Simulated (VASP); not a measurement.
# Be16C7: results and run times by method

The system is a supercell of composition Be16C7. A run at the HSE06 level (23 atoms, 1×1×1 k mesh) finished in 67 s in VASP, on one NVIDIA H100 GPU and 1 MPI rank on an AMD EPYC 7R13 (Zen 3). Every run below took under ten minutes.

Cell: 23 atoms, edges of 6.121 Å, angles of 60°, 7.05 Å³ per atom. Single point with forces and stress, computed with VASP 6.6.1. Settings: plane waves to 520 eV with PAW (Be, C); a 1×1×1 k mesh; no spin polarisation. HSE06 (PRECFOCK = Fast) took 67 s on one NVIDIA H100 GPU and 1 MPI rank on an AMD EPYC 7R13 (Zen 3). Result: pressure 13.6 GPa, largest force 0.107 eV/Å.

The time of HSE06 includes a first step with PBE, which took 18 s.

Another structure of this composition: 23 atoms, edges of 6.207 Å, angles of 60°, 7.35 Å³ per atom. Single point with forces and stress, run with VASP 6.6.1. Settings: plane waves to 520 eV with PAW (Be, C); a 3×3×3 k mesh; no spin polarisation. PBE took 6.6 min with 1 MPI rank on an Intel Xeon Platinum 8259CL (Cascade Lake). Result: no gap, pressure −0.6 GPa, largest force 0.063 eV/Å.

Each step of the HSE06 run was launched with `mpirun -np 1 vasp_gam > vasp.out`.

Each time is the wall time of a single run on a shared host, where other jobs can slow it. Other jobs may have used the GPU too. The 1×1×1 mesh is coarse, and a denser one would cost more. The results hold for the settings shown, and need not be converged.
